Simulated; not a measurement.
Fe3Si: results and run times by method

The system is a crystal of composition Fe3Si. A run at the HSE06 level (4 atoms, 4×4×4 k mesh) took 31 s, on 4 threads of an Arm Neoverse V1. Every run below took under five minutes.

Cell: 4 atoms, space group Fm-3m, edges of 3.999 Å, angles of 60°, 11.30 Å³ per atom. Single points with forces and stress, run with an electronic-structure code. Settings: spin-polarised.

Method             Basis        k mesh  Gap (eV)  Pressure (GPa)  Net moment (μB)  Wall time  Hardware                         Notes
PBE                PAW, 420 eV  6×6×6   none      −5.2            5.30             7.7 s      1 thread, Intel Xeon at 2.7 GHz  also populations
r²SCAN-D3(BJ)-ATM  PAW, 500 eV  8×8×8   none      −5.2            6.62             8.4 s      4 threads, Arm Neoverse V1       started from an earlier run; also populations
HSE06              PAW, 420 eV  4×4×4   none      10.4            8.22             31 s       4 threads, Arm Neoverse V1       also fields on a grid

No ratio to PBE is drawn for r²SCAN-D3(BJ)-ATM or HSE06, since the runs differ in hardware and settings.

Starting cell: 4 atoms, space group Fm-3m, edges of 3.979 Å, angles of 60°, 11.14 Å³ per atom. Relaxations of cell and atoms, run with an electronic-structure code. Further output: populations. Settings: a 14×14×14 k mesh; spin-polarised.

Method      Basis        Relaxed volume (Å³/atom)  Gap (eV)  Net moment (μB)  Wall time  Hardware
PBE-D3(BJ)  PAW, 420 eV  10.67                     none      4.81             2.2 min    1 thread, Arm Neoverse V1
r²SCAN      PAW, 500 eV  11.11                     none      6.56             3.2 min    1 thread, Intel Xeon Platinum 8259CL (Cascade Lake)

No cost ratio is given, since the runs differ in hardware and settings.

The HSE06 run was launched with:
    dft run input.yaml --threads 4 --pin off --max-ram 10240MiB --backend cpu --events-out ev --progress --plain --runs-dir out

Times are wall-clock times, each measured once on a shared host, where other jobs can slow it. The program was a development build of December 2026, and later builds may differ in speed. With spin, its times can include a search for a lower state. The 4×4×4 mesh is coarse, and a denser one would cost more. Some runs may not have reached the lowest state. Results belong to these settings; their convergence is not shown here.
